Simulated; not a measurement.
How long does r²SCAN take for Ta3Ga2?

The system is a crystal of composition Ta3Ga2. A relaxation of cell and atoms at the r²SCAN level (10 atoms, 6×6×10 k mesh) took 71 s, on 4 threads of an Intel Xeon 6975P-C (Granite Rapids). Every run below took under ten minutes.

Starting cell: 10 atoms, space group P4/mbm, edges of 6.859, 6.859 and 3.497 Å, angles of 90°, 16.45 Å³ per atom. Relaxations of cell and atoms, run with an electronic-structure code. Settings: a 6×6×10 k mesh; no spin polarisation.

Method  Basis        Relaxed volume (Å³/atom)  Gap (eV)  Wall time  Hardware
PBE     PAW, 420 eV  16.74                     none      6.6 min    1 thread, Arm Neoverse V1
r²SCAN  PAW, 500 eV  16.42                     none      71 s       4 threads, Intel Xeon 6975P-C (Granite Rapids)

No ratio is drawn from the two times, since the runs differ in hardware and settings.

The r²SCAN run was launched with:
    dft run input.yaml --threads 4 --pin off --max-ram 10240MiB --backend cpu --events-out ev --progress --plain --runs-dir out

Times are wall-clock times, each measured once on a host shared with other jobs, which makes it rough. The times of the program are those of a development build of December 2026. The results hold for the settings shown, and need not be converged.
